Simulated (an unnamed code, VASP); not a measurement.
# Timings for Dy3Ga: PBE and r²SCAN

The system is a crystal of composition Dy3Ga. A run at the r²SCAN level (4 atoms, 5×5×5 k mesh) finished in 28 min in VASP, with 1 MPI rank on an Intel Xeon.

Cell: 4 atoms, space group Pm-3m, edges of 4.721 Å, angles of 90°, 26.30 Å³ per atom. Single point with populations, computed with VASP 6.6.1. Settings: plane waves to 800 eV with PAW (Dy, Ga_d); a 5×5×5 k mesh; spin-polarised. r²SCAN took 28 min with 1 MPI rank on an Intel Xeon. Result: no gap, pressure 0.5 GPa, net moment 14.30 μB.

The time of r²SCAN includes a first step with PBE, which took 11 min.

The cell is the same as above. Single point with forces, stress, populations and analysis of states, run with the unnamed code. Settings: plane waves to 420 eV with PAW; an 8×8×8 k mesh; spin-polarised; PBE. Result: no gap, pressure 1.1 GPa, net moment 13.97 μB.

Each step of the r²SCAN run was launched with `mpirun -np 1 vasp_std > vasp.out`.

Each time is the wall time of a single run on a shared host, where other jobs can slow it. The unnamed code was a development build of December 2026. Some runs may not have reached the lowest state. Results belong to these settings; their convergence is not shown here.
